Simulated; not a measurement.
# CoAs2 at 2 levels of theory: results, times and hardware

The system is a crystal of composition CoAs2. A run at the r²SCAN level (3 atoms, 12×12×8 k mesh) took 55 s, on 2 threads of an Arm Neoverse V2. Every run below took under a minute.

Cell: 3 atoms, space group P-3m1, edges of 3.302, 3.302 and 5.077 Å, angles of 90°, 90° and 120°, 15.98 Å³ per atom. Single points with forces and stress, run with an electronic-structure code. Settings: a 12×12×8 k mesh. Each run used 2 threads of an Arm Neoverse V2.

| Method | Basis | Gap (eV) | Pressure (GPa) | Largest force (eV/Å) | Wall time | Notes |
| --- | --- | --- | --- | --- | --- | --- |
| PBE | PAW, 420 eV | none | 0.0 | 0.000 | 4.2 s | no spin polarisation |
| r²SCAN | PAW, 500 eV | none | −2.9 | 0.219 | 55 s | spin-polarised; also populations and fields on a grid |

No cost ratio is given, since the runs differ in settings.

The r²SCAN run was launched with `dft run input.yaml --threads 2 --pin off --max-ram 2662MiB --backend cpu --events-out ev --progress --plain --runs-dir out`.

Each time is the wall time of a single run on a host shared with other jobs, which makes it rough. The times of the program are those of a development build of December 2026. With spin, its times can include a search for a lower state. Some runs may not have reached the lowest state. Results belong to these settings; their convergence is not shown here.
